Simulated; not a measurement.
# The cost of calculations on C8H14Ge

C8H14Ge has 23 atoms, and is taken here as neutral and with spin multiplicity 1. A run at the RPA@PBE/def2-SVP level (214 basis functions) needed 12 s, on 4 threads of an Arm Neoverse V2, building on an earlier run. Every run below took under a minute.

Neighbour distances: Ge–C 1.95 to 1.97 Å, C–C 1.34 to 1.53 Å, C–H 1.10 Å. Single points, computed with an electronic-structure code. Settings: no search from other starts. Each run used 4 threads of an Arm Neoverse V2.

| Method | Basis | Energy (hartree) | Correlation energy (hartree) | HOMO–LUMO gap (eV) | Dipole (D) | Wall time | Notes |
| --- | --- | --- | --- | --- | --- | --- | --- |
| PBE-D4 | def2-SVP (214 functions) | −2388.98513 | – | 4.87 | – | 3.3 s | started from an earlier run |
| r²SCAN-D4 | def2-TZVP (380 functions) | −2390.12297 | – | 5.17 | 0.20 | 15 s | started from an earlier run; also forces |
| HF | 6-31G (127 functions) | −2385.94474 | – | 13.36 | – | 1.6 s |  |
| B3LYP-D4 | 6-31G (127 functions) | −2389.89082 | – | 6.70 | – | 3.2 s |  |
| HSE06-D4 | def2-TZVP (380 functions) | −2389.66747 | – | 6.09 | – | 15 s | started from an earlier run |
| PBE0-D4 | def2-SVP (214 functions) | −2389.09152 | – | 7.01 | – | 6.0 s | started from an earlier run |
| MP2 | def2-SVP (214 functions) | −2387.22256 | −1.31801 | – | – | 6.5 s | 17 frozen orbitals; started from an earlier run |
| RPA@PBE | def2-SVP (214 functions) | −2387.96664 | −2.13930 | – | – | 12 s | 17 frozen orbitals; started from an earlier run |

On like hardware and at like settings, B3LYP-D4/6-31G took about 2.0 times as long as HF/6-31G. No ratio to HF/6-31G is drawn for the other higher levels, since the runs differ in settings.

The RPA@PBE/def2-SVP run was launched with `dft run in.yaml --threads 4 --pin off --events-out ev --progress --plain --max-ram 6963MiB`.

Each time is the wall time of a single run on a host shared with other jobs, which makes it rough. The program was a development build of December 2026, and later builds may differ in speed. Results belong to these settings; their convergence is not shown here.
